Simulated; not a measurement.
# How long does PBE0 take for SiO2?

The system is a periodic cell of composition SiO2. A run at the PBE0 level (72 atoms, 1×1×1 k mesh) finished in 14 s, on one NVIDIA GB300 GPU and 8 threads of an Arm Neoverse V2. Every run below took under a minute.

Cell: 72 atoms, space group P1, edges of 9.902, 9.902 and 10.886 Å, angles of 90°, 90° and 120°, 12.84 Å³ per atom. Single points with forces, populations and analysis of states, run with an electronic-structure code. Settings: plane waves to 420 eV with PAW; a 1×1×1 k mesh; no spin polarisation. Each one ran with one NVIDIA GB300 GPU and 8 threads of an Arm Neoverse V2.

| Method | Gap (eV) | Largest force (eV/Å) | Wall time | Notes |
| --- | --- | --- | --- | --- |
| PBEsol | 3.02 | 43.991 | 3.1 s | also stress |
| PBE0 | 5.60 | 44.202 | 14 s |  |

No cost ratio is given, since the runs differ in settings. From PBEsol to PBE0 the gap goes from 3.02 to 5.60 eV. The forces show that the atoms are well away from equilibrium.

Each time is the wall time of a single run on a host shared with other jobs, which makes it rough. Other jobs may have used the GPU too. The times of the program are those of a development build of December 2026. Gaps are read on the k mesh, which can miss the band edges. The 1×1×1 mesh is coarse, and a denser one would cost more. The results hold for the settings shown, and need not be converged.
